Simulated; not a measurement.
# Al2O3 at 3 levels of theory: results, times and hardware

The system is a periodic cell of composition Al2O3. A run at the HSE06 level (80 atoms, 1×1×1 k mesh) took 73 s, on 8 threads of an Arm Neoverse V1. Every run below took under five minutes.

Cell: 80 atoms, space group R-3c, edges of 10.361 Å, angles of 55.3°, 8.76 Å³ per atom. Single points with forces and stress, run with an electronic-structure code. Settings: no spin polarisation.
- PBE (plane waves to 420 eV with PAW (an earlier set); 1×1×1 shifted mesh): 5.6 s on 8 threads of an Arm Neoverse V1; gap 6.19 eV, pressure −0.1 GPa, largest force 0.011 eV/Å
- r²SCAN (plane waves to 500 eV with PAW (an earlier set); 1×1×1 mesh): 12 s on 8 threads of an Arm Neoverse V1; gap 6.74 eV, pressure −7.6 GPa, largest force 0.026 eV/Å
- HSE06 (plane waves to 420 eV with PAW (an earlier set); 1×1×1 mesh): 73 s on 8 threads of an Arm Neoverse V1; gap 7.72 eV, pressure −8.4 GPa, largest force 0.035 eV/Å
- HSE06 (plane waves to 420 eV with PAW (an earlier set); 1×1×1 mesh): 19 s on one NVIDIA H100 GPU and 4 threads of an AMD EPYC 7R13 (Zen 3); gap 7.72 eV, pressure −8.5 GPa, largest force 0.035 eV/Å

No ratio to PBE is drawn for r²SCAN, HSE06 (CPU) or HSE06 (GPU), since the runs differ in hardware or settings.

The HSE06 (CPU) run was launched with `dft run input.yaml --threads 8 --pin off --max-ram 19783MiB --backend cpu --events-out ev --progress --plain --runs-dir out`.

Each time is the wall time of a single run on a host shared with other jobs, which makes it rough. Other jobs may have used the GPU too. The program was a development build of December 2026, and later builds may differ in speed. Gaps are read on the k mesh, which can miss the band edges. The 1×1×1 mesh is coarse, and a denser one would cost more. The results hold for the settings shown, and need not be converged.
